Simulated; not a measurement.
# Sn2Br4 at 4 levels of theory: results, times and hardware

Sn2Br4 has 6 atoms, and is taken here as neutral and with spin multiplicity 1. A run at the RPA@PBE0/def2-TZVPP level (292 basis functions) needed 47 s, on 4 threads of an Arm Neoverse V1. Every run below took under a minute.

Neighbour distances: Sn–Sn 3.04 Å, Sn–Br 2.63 Å. Single points, run with an electronic-structure code. Settings: def2-TZVPD (340 functions); no search from other starts; core potential. Each run used 4 threads of an Arm Neoverse V1.

| Method | Energy (hartree) | HOMO–LUMO gap (eV) | Wall time | Notes |
| --- | --- | --- | --- | --- |
| PBE-D4 | −10723.94243 | 1.54 | 11 s | started from an earlier run |
| HSE06-D4 | −10724.31376 | 2.20 | 32 s | started from an earlier run |
| PBE0-D4 | −10724.29749 | 2.91 | 31 s |  |

No ratio to PBE-D4 is drawn for HSE06-D4 or PBE0-D4, because of different settings or a start from an earlier run.

Another geometry was used too. Neighbour distances: Sn–Sn 2.98 Å, Sn–Br 2.53 to 2.69 Å. The geometry need not be a minimum. Single point, computed with an electronic-structure code. Settings: def2-TZVPP (292 functions); unrestricted; no search from other starts; core potential. RPA@PBE0 (74 frozen orbitals) took 47 s on 4 threads of an Arm Neoverse V1. Result: energy −10717.76611 hartree, correlation energy −1.22997 hartree.

The RPA@PBE0/def2-TZVPP run was launched with `dft run in.yaml --threads 4 --pin off --events-out ev --progress --plain --max-ram 6963MiB`.

Times are wall-clock times, each measured once on a shared host, where other jobs can slow it. The program was a development build of December 2026, and later builds may differ in speed. The results hold for the settings shown, and need not be converged.
